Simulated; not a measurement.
# What PBE and HSE06 cost for SnGe3O4

The system is a crystal of composition SnGe3O4. A run at the HSE06 level (8 atoms, 4×2×4 k mesh) finished in 2.0 min, on one NVIDIA H100 GPU and 2 threads of an AMD EPYC 7R13 (Zen 3). Every run below took under five minutes.

Cell: 8 atoms, space group Pmm2, edges of 3.962, 6.526 and 4.584 Å, angles of 90°, 14.82 Å³ per atom. Single points with forces, stress and bands on a path, run with an electronic-structure code. Settings: no spin polarisation.

| Method | Basis | k mesh | Gap (eV) | Pressure (GPa) | Largest force (eV/Å) | Wall time | Hardware |
| --- | --- | --- | --- | --- | --- | --- | --- |
| PBE | PAW, 420 eV | 6×4×6 | 0.48 | 5.9 | 0.564 | 23 s | 2 threads, AMD EPYC 7R13 (Zen 3) |
| r²SCAN | PAW, 500 eV | 6×4×6 | 0.71 | 1.2 | 0.033 | 25 s | 2 threads, AMD EPYC 7R13 (Zen 3) |
| HSE06 | PAW, 420 eV | 4×2×4 | 1.04 | 0.6 | 0.166 | 2.0 min | 1 × NVIDIA H100 + 2 threads, AMD EPYC 7R13 (Zen 3) |
| PBE0 | PAW, 420 eV | 4×2×4 | 1.71 | 0.6 | 0.178 | 37 s | 1 × NVIDIA H100 + 2 threads, AMD EPYC 7R13 (Zen 3) |

No ratio to PBE is drawn for r²SCAN, HSE06 or PBE0, since the runs differ in hardware or settings.

Starting cell: 8 atoms, space group Pmm2, edges of 3.979, 6.670 and 4.540 Å, angles of 90°, 15.06 Å³ per atom. Relaxation of cell and atoms, computed with an electronic-structure code. Settings: plane waves to 500 eV with PAW; a 6×4×6 k mesh; no spin polarisation. r²SCAN+rVV10 took 3.8 min on 4 threads of an Arm Neoverse N1. Result: relaxed volume 14.82 Å³/atom, gap 0.67 eV.

The r²SCAN+rVV10 run was launched with `dft run input.yaml --threads 4 --pin off --max-ram 6451MiB --backend cpu --events-out ev --progress --plain --runs-dir out`.

Each time is the wall time of a single run on a shared host, where other jobs can slow it. Other jobs may have used the GPU too. The times of the program are those of a development build of December 2026. Gaps are read on the k mesh, which can miss the band edges. Results belong to these settings; their convergence is not shown here.
